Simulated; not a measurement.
# NbFeO4: results and run times by method

The system is a crystal of composition NbFeO4. A run at the r²SCAN level (12 atoms, 6×6×4 k mesh) finished in 17 s, on 4 threads of an AMD EPYC 9R14 (Zen 4). Every run below took under a minute.

Cell: 12 atoms, space group C2/m, edges of 6.436, 6.436 and 6.569 Å, angles of 106.8°, 106.8° and 34.1°, 12.11 Å³ per atom. Single points with forces and stress, computed with an electronic-structure code. Settings: a 6×6×4 k mesh; no spin polarisation. Hardware for each run: 4 threads of an AMD EPYC 9R14 (Zen 4).
- PBE (plane waves to 420 eV with PAW (an earlier set)): 5.1 s; no gap, pressure 2.4 GPa, largest force 2.318 eV/Å
- r²SCAN (plane waves to 500 eV with PAW (an earlier set); also fields on a grid): 17 s; no gap, pressure −2.2 GPa, largest force 2.387 eV/Å

No ratio is drawn from the two times, since the runs differ in settings. The forces show that the atoms are well away from equilibrium.

The r²SCAN run was launched with `dft run input.yaml --threads 4 --pin off --max-ram 10240MiB --backend cpu --events-out ev --progress --plain --runs-dir out`.

Times are wall-clock times, each measured once on a host shared with other jobs, which makes it rough. The program was a development build of December 2026, and later builds may differ in speed. Results belong to these settings; their convergence is not shown here.
